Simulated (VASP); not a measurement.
# EuCl3 at 3 levels of theory: results, times and hardware

The system is a crystal of composition EuCl3. A run at the r²SCAN level (4 atoms, 6×6×6 k mesh) finished in 23 min in VASP, with 1 MPI rank on an Intel Xeon.

Cell: 4 atoms, space group Pm-3m, edges of 5.421 Å, angles of 90°, 39.83 Å³ per atom. Single points with populations, computed with VASP 6.6.1. Settings: a 6×6×6 k mesh; spin-polarised. Hardware for each run: 1 MPI rank on an Intel Xeon.

| Method | Basis | Gap (eV) | Pressure (GPa) | Net moment (μB) | Wall time | Notes |
| --- | --- | --- | --- | --- | --- | --- |
| LDA | PAW (Cl, Eu), 600 eV | none | −2.4 | 6.00 | 4.9 min | also fields on a grid |
| PBEsol | PAW (Cl, Eu), 600 eV | none | −1.3 | 6.00 | 4.6 min | also fields on a grid |
| r²SCAN | PAW (Cl, Eu), 800 eV | none | −0.4 | 6.00 | 23 min |  |

No ratio to LDA is drawn for r²SCAN, since the runs differ in settings. The time of r²SCAN includes a first step with PBE, which took 10 min.

Each step of the r²SCAN run was launched with `mpirun -np 1 vasp_std > vasp.out`.

Each time is the wall time of a single run on a host shared with other jobs, which makes it rough. The results hold for the settings shown, and need not be converged.
